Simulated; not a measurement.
# How long does r²SCAN take for W2AuN3?

The system is a crystal of composition W2AuN3. A run at the r²SCAN level (6 atoms, 12×12×4 k mesh) took 40 s, on 1 thread of an Arm Neoverse V1. Every run below took under five minutes.

Cell: 6 atoms, space group P3m1, edges of 2.902, 2.902 and 9.849 Å, angles of 90°, 90° and 120°, 11.98 Å³ per atom. Single points with forces and stress, computed with an electronic-structure code. Settings: a 12×12×4 k mesh; no spin polarisation. Hardware for each run: 1 thread of an Arm Neoverse V1.

| Method | Basis | Gap (eV) | Pressure (GPa) | Largest force (eV/Å) | Wall time | Notes |
| --- | --- | --- | --- | --- | --- | --- |
| PBE | PAW, 420 eV | none | 0.0 | 0.007 | 2.2 min | also bands on a path, DOS, Bader charges and populations |
| r²SCAN | PAW, 500 eV | none | −4.9 | 0.196 | 40 s |  |

No cost ratio is given, since the runs differ in settings.

The r²SCAN run was launched with `dft run input.yaml --threads 1 --pin off --max-ram 2560MiB --backend cpu --events-out ev --progress --plain --runs-dir out`.

Each time is the wall time of a single run on a host shared with other jobs, which makes it rough. The program was a development build of December 2026, and later builds may differ in speed. The results hold for the settings shown, and need not be converged.
